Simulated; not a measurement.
# HfPdSn at 2 levels of theory: results, times and hardware

The system is a crystal of composition HfPdSn. A relaxation of cell and atoms at the r²SCAN level (3 atoms, 10×10×10 k mesh) finished in 90 s, on 1 thread of an Arm Neoverse V2.

Starting cell: 3 atoms, space group F-43m, edges of 4.468 Å, angles of 60°, 21.02 Å³ per atom. Relaxations of cell and atoms, computed with an electronic-structure code. Settings: a 10×10×10 k mesh; no spin polarisation.

| Method | Basis | Relaxed volume (Å³/atom) | Gap (eV) | Wall time | Hardware |
| --- | --- | --- | --- | --- | --- |
| PBE | PAW, 420 eV | 21.51 | 0.38 | 46 s | 1 thread, Intel Xeon Platinum 8488C (Sapphire Rapids) |
| r²SCAN | PAW, 500 eV | 21.07 | 0.48 | 90 s | 1 thread, Arm Neoverse V2 |

No ratio is drawn from the two times, since the runs differ in hardware and settings.

The r²SCAN run was launched with `dft run input.yaml --threads 1 --pin off --max-ram 2560MiB --backend cpu --events-out ev --progress --plain --runs-dir out`.

Each time is the wall time of a single run on a shared host, where other jobs can slow it. The program was a development build of December 2026, and later builds may differ in speed. Gaps are read on the k mesh, which can miss the band edges. The results hold for the settings shown, and need not be converged.
